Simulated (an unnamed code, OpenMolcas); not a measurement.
# C2H6S at 3 levels of theory: results, times and hardware

C2H6S (SMILES CCS) has 9 atoms, and is taken here as neutral and with spin multiplicity 3, which need not be its ground state. A run at the CCSD(T)/ANO-RCC-VTZP level (178 basis functions) took 4.3 min in the unnamed code, on 4 threads of an Intel Xeon Platinum 8259CL (Cascade Lake).

Neighbour distances: C–S 1.81 Å, C–C 1.51 Å, S–H 1.34 Å, C–H 1.09 Å. Single point with forces, run with the unnamed code. Settings: 6-31G* (58 functions); unrestricted. r²SCANh took 2.0 s on 4 threads of an Intel Xeon Platinum 8259CL (Cascade Lake). Result: energy −477.70778 hartree, dipole 1.76 D.

Another geometry was used too. Neighbour distances: C–S 1.88 Å, C–C 1.41 Å, S–H 1.59 Å, C–H 1.02 to 1.28 Å. No bond of normal length joins C2H4S, H and H, which come within 1.36 Å. The geometry need not be a minimum. Single point, run with the unnamed code. Settings: ANO-RCC-VTZP (178 functions); unrestricted. CCSD(T) (7 frozen orbitals) took 4.3 min on 4 threads of an Intel Xeon Platinum 8259CL (Cascade Lake). Result: energy −478.20777 hartree, correlation energy −0.62331 hartree.

Another geometry was used too. Neighbour distances: C–S 1.83 Å, C–C 1.52 Å, S–H 1.33 Å, C–H 1.09 Å. Single point, computed with OpenMolcas 26.06. Settings: ANO-R2 (189 functions); unrestricted; DKH8; RICD fitting; KT2. Result: energy −483.54976 hartree, dipole 0.67 D.

The CCSD(T)/ANO-RCC-VTZP run was launched with `dft run in.yaml --threads 4 --pin off --events-out ev --progress --plain --max-ram 10444MiB`.

Each time is the wall time of a single run on a shared host, where other jobs can slow it. The unnamed code was a development build of December 2026, and later builds may differ in speed. Unless noted, its times include a search for a lower state from other starts. The results hold for the settings shown, and need not be converged.
